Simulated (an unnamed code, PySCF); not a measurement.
# What r²SCAN and CCSD(T) cost for C5H10O

C5H10O (SMILES COC1(C)CC1) has 16 atoms, and is taken here as neutral and with spin multiplicity 1. A run at the CCSD(T)/def2-SVP level (134 basis functions) finished in 29 s in the unnamed code, on 2 threads of an Intel Xeon at 2.7 GHz.

Neighbour distances: C–O 1.41 Å, C–C 1.50 to 1.52 Å, C–H 1.10 to 1.12 Å. Single points, computed with the unnamed code. Each run used 2 threads of an Intel Xeon at 2.7 GHz.

| Method | Basis | Energy (hartree) | Correlation energy (hartree) | Wall time | Notes |
| --- | --- | --- | --- | --- | --- |
| MP2 | def2-TZVPP (326 functions) | −271.17160 | −1.09692 | 14 s | 6 frozen orbitals |
| CCSD(T) | def2-SVP (134 functions) | −270.75949 | −0.98535 | 29 s | 6 frozen orbitals |

No ratio is drawn from the two times, since the runs differ in settings.

Another geometry was used too. Neighbour distances: C–O 1.39 to 1.45 Å, C–C 1.48 to 1.52 Å, C–H 1.04 to 1.28 Å. TDDFT calculation with polarisability, run with PySCF 2.14.0 (with in-house routines). Settings: def2-SVPD (203 functions); density fitting; B3LYP (5 singlets and 2 triplets). Result: lowest singlet excitation 6.48 eV, HOMO–LUMO gap 7.37 eV.

Another geometry was used too. Neighbour distances: C–O 1.40 to 1.41 Å, C–C 1.50 to 1.52 Å, C–H 1.08 to 1.10 Å. Single point, run with the unnamed code. Settings: def2-SVP (134 functions); no search from other starts. r²SCAN-D4 took 2.4 s on 2 threads of an Intel Xeon at 2.7 GHz. Result: energy −271.36650 hartree, HOMO–LUMO gap 7.63 eV.

The CCSD(T)/def2-SVP run was launched with `dft run input.yaml --threads 2 --pin off --max-ram 5220MiB --events-out events.jsonl --progress --plain --runs-dir runs`.

Each time is the wall time of a single run on a shared host, where other jobs can slow it. The unnamed code was a development build of December 2026, and later builds may differ in speed. Unless noted, its times include a search for a lower state from other starts. The results hold for the settings shown, and need not be converged.
